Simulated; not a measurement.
# How long does r²SCAN take for Li2CO3?

The system is a crystal of composition Li2CO3. A relaxation of cell and atoms at the r²SCAN+rVV10 level (6 atoms, 6×6×6 k mesh) took 18 s, on 2 threads of an Intel Xeon Platinum 8488C (Sapphire Rapids). Every run below took under five minutes.

Starting cell: 6 atoms, space group R-3m, edges of 3.526 Å, angles of 86°, 7.26 Å³ per atom. Relaxation of cell and atoms, computed with an electronic-structure code. Further output: fields on a grid. Settings: plane waves to 500 eV with PAW; a 6×6×6 k mesh; no spin polarisation. r²SCAN+rVV10 took 18 s on 2 threads of an Intel Xeon Platinum 8488C (Sapphire Rapids). Result: relaxed volume 7.28 Å³/atom, no gap.

Starting cell: 6 atoms, space group P1, edges of 3.544, 3.511 and 3.508 Å, angles of 85.5°, 85.7° and 86.8°, 7.22 Å³ per atom. Relaxation of cell and atoms, run with an electronic-structure code. Settings: plane waves to 420 eV with PAW; a 6×6×6 k mesh; no spin polarisation. PBEsol took 4.4 min on 2 threads of an Intel Xeon Platinum 8488C (Sapphire Rapids). Result: relaxed volume 9.73 Å³/atom, gap 5.07 eV.

The r²SCAN+rVV10 run was launched with `dft run input.yaml --threads 2 --pin off --max-ram 2211MiB --backend cpu --events-out ev --progress --plain --runs-dir out`.

Times are wall-clock times, each measured once on a host shared with other jobs, which makes it rough. The program was a development build of December 2026, and later builds may differ in speed. Gaps are read on the k mesh, which can miss the band edges. Results belong to these settings; their convergence is not shown here.
